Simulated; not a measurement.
# CH4F3NTi: results and run times by method

CH4F3NTi has 10 atoms, and is taken here as neutral and with spin multiplicity 3, which need not be its ground state. A run at the PBE0/def2-SVPD level (175 basis functions) finished in 44 s, on 2 threads of an Arm Neoverse V1. Every run below took under a minute.

Neighbour distances include: Ti–F 1.74 to 1.75 Å, Ti–N 1.84 Å, Ti–C 2.91 Å, C–N 1.44 Å. Single point, run with an electronic-structure code. Settings: def2-SVPD (175 functions); unrestricted. PBE0 took 44 s on 2 threads of an Arm Neoverse V1. Result: energy −1243.40792 hartree.

Another geometry was used too. Neighbour distances include: Ti–F 1.71 to 1.72 Å, Ti–N 1.81 Å, Ti–C 2.81 Å, C–N 1.45 Å. Single point, run with an electronic-structure code. Settings: def2-SVP (121 functions); unrestricted; no search from other starts. r²SCAN-D4 took 8.7 s on 2 threads of an Arm Neoverse V1. Result: energy −1243.75501 hartree.

The PBE0/def2-SVPD run was launched with `dft run input.yaml --threads 2 --pin off --max-ram 5220MiB --events-out events.jsonl --progress --plain --runs-dir runs`.

Each time is the wall time of a single run on a host shared with other jobs, which makes it rough. The program was a development build of December 2026, and later builds may differ in speed. Unless noted, its times include a search for a lower state from other starts. The results hold for the settings shown, and need not be converged.
